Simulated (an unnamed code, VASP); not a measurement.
# CuBr at 5 levels of theory: results, times and hardware

The system is a crystal of composition CuBr. A run at the HSE06 level (2 atoms, 6×6×6 k mesh) took 22 s in the unnamed code, on one NVIDIA H100 GPU and 2 threads of an AMD EPYC 7R13 (Zen 3).

Cell: 2 atoms, space group F-43m, edges of 3.999 Å, angles of 120°, 120° and 90°, 22.62 Å³ per atom. Single points with forces, stress and bands on a path, computed with the unnamed code. Settings: no spin polarisation.

| Method | Basis | k mesh | Gap (eV) | Pressure (GPa) | Wall time | Hardware | Notes |
| --- | --- | --- | --- | --- | --- | --- | --- |
| PBE | PAW, 420 eV | 10×10×10 | 0.48 | 1.7 | 3.8 s | 2 threads, AMD EPYC 7R13 (Zen 3) |  |
| r²SCAN | PAW, 500 eV | 10×10×10 | 0.90 | 0.0 | 6.2 s | 2 threads, AMD EPYC 7R13 (Zen 3) |  |
| HSE06 | PAW, 420 eV | 6×6×6 | 2.20 | 1.9 | 22 s | 1 × NVIDIA H100 + 2 threads, AMD EPYC 7R13 (Zen 3) | also fields on a grid |
| PBE0 | PAW, 420 eV | 6×6×6 | 2.88 | 1.8 | 30 s | 1 × NVIDIA H100 + 2 threads, AMD EPYC 7R13 (Zen 3) |  |

No ratio to PBE is drawn for r²SCAN, HSE06 or PBE0, since the runs differ in hardware or settings.

The starting cell is the same as above. Relaxation of cell and atoms, computed with the unnamed code. Further output: fields on a grid. Settings: plane waves to 420 eV with PAW; a 6×6×6 k mesh; no spin polarisation. HSE06 took 64 s on one NVIDIA H100 GPU and 2 threads of an AMD EPYC 7R13 (Zen 3). Result: relaxed volume 23.59 Å³/atom, gap 2.15 eV.

Starting cell: 2 atoms, space group F-43m, edges of 4.047 Å, angles of 120°, 120° and 90°, 23.44 Å³ per atom. Relaxations of cell and atoms, run with the unnamed code. Settings: an 8×8×8 k mesh; no spin polarisation. Each one ran with 2 threads of an AMD EPYC 7R13 (Zen 3).

| Method | Basis | Relaxed volume (Å³/atom) | Gap (eV) | Wall time |
| --- | --- | --- | --- | --- |
| PBEsol | PAW, 420 eV | 21.77 | 0.43 | 9.0 s |
| r²SCAN | PAW, 500 eV | 22.62 | 0.90 | 15 s |

No ratio is drawn from the two times, since the runs differ in settings.

Another cell: 2 atoms, space group F-43m, edges of 3.953 Å, angles of 60°, 21.84 Å³ per atom. Single points with bands on a path, run with VASP 6.6.1. Settings: plane waves to 520 eV with PAW (Br, Cu); an 8×8×8 k mesh; no spin polarisation.

| Method | Gap (eV) | Pressure (GPa) | Hardware | Notes |
| --- | --- | --- | --- | --- |
| PBE | 0.56 | 3.7 | 8 MPI ranks, AMD EPYC 9R45 (Zen 5) |  |
| r²SCAN | 0.97 | 1.9 | 1 MPI rank, Intel Xeon Platinum 8488C (Sapphire Rapids) |  |
| HSE06 | 2.21 | 3.6 | 8 MPI ranks, AMD EPYC 9R45 (Zen 5) | PRECFOCK = Fast |

From PBE to HSE06 the gap goes from 0.56 to 2.21 eV.

Each step of the HSE06 (VASP) run was launched with `mpirun -np 8 vasp_std > vasp.out`.

Times are wall-clock times, each measured once on a shared host, where other jobs can slow it. Other jobs may have used the GPU too. The unnamed code was a development build of December 2026, and later builds may differ in speed. Gaps are read on the k mesh, which can miss the band edges. Results belong to these settings; their convergence is not shown here.
